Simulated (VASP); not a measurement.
# What PBEsol and HSE06 cost for C24H

The system is a supercell of composition C24H with a charge of −1 per cell. A run at the HSE06 level (25 atoms, 1×1×1 shifted k mesh) finished in 3.1 min in VASP, with 1 MPI rank on an Intel Xeon Platinum 8481C (Sapphire Rapids). Every run below took under five minutes.

Cell: 25 atoms, edges of 5.026, 5.026 and 7.539 Å, angles of 60°, 5.39 Å³ per atom. Single points with forces and stress, run with VASP 6.6.1. Settings: plane waves to 520 eV with PAW (C, H); a 1×1×1 shifted k mesh; no spin polarisation; symmetry off. Each run used 1 MPI rank on an Intel Xeon Platinum 8481C (Sapphire Rapids).
- PBEsol: 40 s; largest force 0.076 eV/Å
- HSE06 (PRECFOCK = Fast): 3.1 min; largest force 1.068 eV/Å

On like hardware and at like settings, HSE06 took about 4.7 times as long as PBEsol. The time of HSE06 includes a first step with PBE, which took 35 s.

Each step of the HSE06 run was launched with `mpirun -np 1 vasp_std > vasp.out`.

Each time is the wall time of a single run on a shared host, where other jobs can slow it. The 1×1×1 mesh is coarse, and a denser one would cost more. The results hold for the settings shown, and need not be converged.
